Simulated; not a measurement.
C2H6AlO: results and run times by method

C2H6AlO (SMILES C=C[OH+][AlH2]) has 10 atoms, and is taken here with a charge of +1 and with spin multiplicity 1. A run at the r²SCAN-D4/def2-SVP level (90 basis functions) needed 2.4 s, on 1 thread of an Arm Neoverse V2. Every run below took under ten seconds.

Neighbour distances include: Al–O 1.80 Å, C–O 1.44 Å, C–C 1.31 Å, Al–H 1.52 Å. Single points, computed with an electronic-structure code. Hardware for each run: 1 thread of an Arm Neoverse V2.

Method     Basis                    Energy (hartree)  Wall time  Notes
r²SCAN-D4  def2-SVP (90 functions)  −396.87318        2.4 s      no search from other starts
HF         STO-3G (30 functions)    −391.00854        0.14 s

No cost ratio is given, since the runs differ in settings.

The r²SCAN-D4/def2-SVP run was launched with:
    dft run input.yaml --threads 1 --pin off --max-ram 2610MiB --events-out events.jsonl --progress --plain --runs-dir runs

Each time is the wall time of a single run on a shared host, where other jobs can slow it. The times of the program are those of a development build of December 2026. Unless noted, its times include a search for a lower state from other starts. The results hold for the settings shown, and need not be converged.
